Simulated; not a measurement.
# CH2AlCl2: results and run times by method

CH2AlCl2 has 6 atoms, and is taken here with a charge of −1 and with spin multiplicity 1. A run at the CCSD(T)/def2-TZVPPD level (221 basis functions) took 94 s, on 2 threads of an Arm Neoverse V1. Every run below took under five minutes.

Neighbour distances: C–Cl 1.84 Å, Al–C 1.87 Å, Cl–H 1.33 Å, C–H 1.09 Å. No bond of normal length joins CH2AlCl and Cl, which come within 2.80 Å. Single points, computed with an electronic-structure code. Settings: def2-TZVPPD (221 functions). Hardware for each run: 2 threads of an Arm Neoverse V1.

| Method | Energy (hartree) | Correlation energy (hartree) | HOMO–LUMO gap (eV) | Wall time | Notes |
| --- | --- | --- | --- | --- | --- |
| PBE-D4 | −1201.55936 | – | – | 3.5 s |  |
| r²SCAN-D4 | −1201.99591 | – | – | 6.5 s |  |
| B3LYP-D4 | −1202.17678 | – | – | 5.0 s |  |
| PBE0-D4 | −1201.64516 | – | 2.95 | 4.7 s |  |
| ωB97M-V | −1202.02392 | – | – | 14 s |  |
| CCSD(T) | −1200.60550 | −0.73313 | – | 94 s | 16 frozen orbitals |

On like hardware and at like settings, r²SCAN-D4 took about 1.9 times as long as PBE-D4, ωB97M-V about 3.8 times and CCSD(T) about 27 times.

The CCSD(T) run was launched with `dft run in.yaml --threads 2 --pin off --events-out ev --progress --plain --max-ram 4352MiB`.

Each time is the wall time of a single run on a shared host, where other jobs can slow it. The program was a development build of December 2026, and later builds may differ in speed. Unless noted, its times include a search for a lower state from other starts. Results belong to these settings; their convergence is not shown here.
